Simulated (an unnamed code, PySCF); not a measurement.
# C4H4 at 2 levels of theory: results, times and hardware

C4H4 (SMILES [CH2][C-]=C=C) has 8 atoms, and is taken here with a charge of −1 and with spin multiplicity 2. A run at the B3LYP5/aug-pcseg-2 level (276 basis functions) finished in 3.3 min in the unnamed code, on 2 threads of an Arm Neoverse V2.

Neighbour distances: C–C 1.26 to 1.38 Å, C–H 1.10 Å. Single point, computed with PySCF 2.14.0 (with in-house routines). Settings: ma-def2-TZVP (164 functions); unrestricted; density fitting; continuum solvent, dichloromethane; ωB97X-D3(BJ). Result: energy −154.92861 hartree.

Another geometry was used too. Neighbour distances: C–C 1.26 to 1.31 Å, C–H 1.09 Å. Single point, run with the unnamed code. Settings: aug-pcseg-2 (276 functions); unrestricted. B3LYP5 took 3.3 min on 2 threads of an Arm Neoverse V2. Result: energy −154.68845 hartree.

The B3LYP5/aug-pcseg-2 run was launched with `dft run in.yaml --threads 2 --pin off --events-out ev --progress --plain --max-ram 4352MiB`.

Each time is the wall time of a single run on a shared host, where other jobs can slow it. The unnamed code was a development build of December 2026, and later builds may differ in speed. Unless noted, its times include a search for a lower state from other starts. The results hold for the settings shown, and need not be converged.
